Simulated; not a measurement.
# How long does r²SCAN take for Yb2Cu2Ga2Si?

The system is a crystal of composition Yb2Cu2Ga2Si. A run at the r²SCAN level (7 atoms, 12×12×4 k mesh) took 48 s, on 1 thread of an Intel Xeon 6975P-C (Granite Rapids). Every run below took under a minute.

Cell: 7 atoms, space group P6/mmm, edges of 4.231, 4.231 and 9.742 Å, angles of 90°, 90° and 120°, 21.58 Å³ per atom. Single points with forces and stress, run with an electronic-structure code. Settings: no spin polarisation. Each run used 1 thread of an Intel Xeon 6975P-C (Granite Rapids).

| Method | Basis | k mesh | Gap (eV) | Pressure (GPa) | Largest force (eV/Å) | Wall time |
| --- | --- | --- | --- | --- | --- | --- |
| PBE | PAW, 420 eV | 6×6×2 | none | 0.0 | 0.075 | 7.4 s |
| r²SCAN | PAW, 500 eV | 12×12×4 | none | −2.0 | 0.105 | 48 s |

No ratio is drawn from the two times, since the runs differ in settings.

The r²SCAN run was launched with `dft run input.yaml --threads 1 --pin off --max-ram 2560MiB --backend cpu --events-out ev --progress --plain --runs-dir out`.

Each time is the wall time of a single run on a shared host, where other jobs can slow it. The program was a development build of December 2026, and later builds may differ in speed. Results belong to these settings; their convergence is not shown here.
